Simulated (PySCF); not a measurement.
How long does ωB97X-D take for C4H4BClN2O2?

C4H4BClN2O2 (SMILES OB(O)c1cncc(Cl)n1) has 14 atoms, and is taken here as neutral and with spin multiplicity 1. An NMR calculation at the ωB97X-D/pcSseg-1 level (197 basis functions) needed 36 s in PySCF, on 1 thread of an AMD EPYC 7B13 (Zen 3). Every run below took under a minute.

Neighbour distances include: C–Cl 1.72 Å, B–O 1.34 to 1.35 Å, C–N 1.32 to 1.34 Å, C–C 1.39 to 1.40 Å. NMR calculation with field gradients, run with PySCF 2.14.0 (with in-house routines). Settings: pcSseg-1 (197 functions); density fitting; continuum solvent, dichloromethane. ωB97X-D took 36 s on 1 thread of an AMD EPYC 7B13 (Zen 3). Result: mean C shielding 29.8 ppm, mean H shielding 24.22 ppm, HOMO–LUMO gap 9.39 eV.

Another geometry was used too. Neighbour distances include: C–Cl 1.72 Å, B–O 1.36 to 1.37 Å, C–N 1.32 to 1.35 Å, C–C 1.39 Å. Single point, computed with PySCF 2.14.0 (with in-house routines). Settings: def2-SVP (164 functions); density fitting. OLYP took 22 s on 1 thread of an AMD EPYC 7B13 (Zen 3). Result: energy −899.36102 hartree, HOMO–LUMO gap 3.23 eV, dipole 0.69 D.

Each time is the wall time of a single run on a host shared with other jobs, which makes it rough. The results hold for the settings shown, and need not be converged.
